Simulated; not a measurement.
# The cost of calculations on Cs2PtH4

The system is a crystal of composition Cs2PtH4. A relaxation of cell and atoms at the r²SCAN level (14 atoms, 4×4×4 k mesh) took 2.0 min, on 1 thread of an Arm Neoverse V2.

Starting cell: 14 atoms, space group P4_2/mnm, edges of 6.191, 6.191 and 8.852 Å, angles of 90°, 24.23 Å³ per atom. Relaxations of cell and atoms, run with an electronic-structure code. Settings: a 4×4×4 k mesh; no spin polarisation. Hardware for each run: 1 thread of an Arm Neoverse V2.

| Method | Basis | Relaxed volume (Å³/atom) | Gap (eV) | Wall time |
| --- | --- | --- | --- | --- |
| PBE | PAW, 420 eV | 24.88 | 3.32 | 74 s |
| r²SCAN | PAW, 500 eV | 24.11 | 3.62 | 2.0 min |

No cost ratio is given, since the runs differ in settings.

The r²SCAN run was launched with `dft run input.yaml --threads 1 --pin off --max-ram 2560MiB --backend cpu --events-out ev --progress --plain --runs-dir out`.

Times are wall-clock times, each measured once on a shared host, where other jobs can slow it. The program was a development build of December 2026, and later builds may differ in speed. Gaps are read on the k mesh, which can miss the band edges. The results hold for the settings shown, and need not be converged.
